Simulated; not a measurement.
# How long does CCSD(T) take for C8H6O?

C8H6O (SMILES C#CC1=C(C=O)CC=C1) has 15 atoms, and is taken here as neutral and with spin multiplicity 1. A run at the CCSD(T)/def2-SVP level (156 basis functions) needed 2.2 min, on 2 threads of an Arm Neoverse V1. Every run below took under five minutes.

Neighbour distances: C–O 1.21 Å, C–C 1.21 to 1.49 Å, C–H 1.07 to 1.12 Å. Single points, computed with an electronic-structure code. Hardware for each run: 2 threads of an Arm Neoverse V1.
- MP2 (def2-TZVPP, 363 functions; 9 frozen orbitals): 33 s; energy −382.80946 hartree, correlation energy −1.46983 hartree
- CCSD(T) (def2-SVP, 156 functions; 9 frozen orbitals): 2.2 min; energy −382.22109 hartree, correlation energy −1.30933 hartree

No cost ratio is given, since the runs differ in settings.

Another geometry was used too. Neighbour distances: C–O 1.21 Å, C–C 1.20 to 1.50 Å, C–H 1.05 to 1.11 Å. Single point, computed with an electronic-structure code. Settings: def2-SVP (156 functions); no search from other starts. r²SCAN-D4 took 4.8 s on 2 threads of an Arm Neoverse V1. Result: energy −383.07232 hartree, HOMO–LUMO gap 2.64 eV.

The CCSD(T)/def2-SVP run was launched with `dft run input.yaml --threads 2 --pin off --max-ram 5220MiB --events-out events.jsonl --progress --plain --runs-dir runs`.

Each time is the wall time of a single run on a shared host, where other jobs can slow it. The program was a development build of December 2026, and later builds may differ in speed. Unless noted, its times include a search for a lower state from other starts. The results hold for the settings shown, and need not be converged.
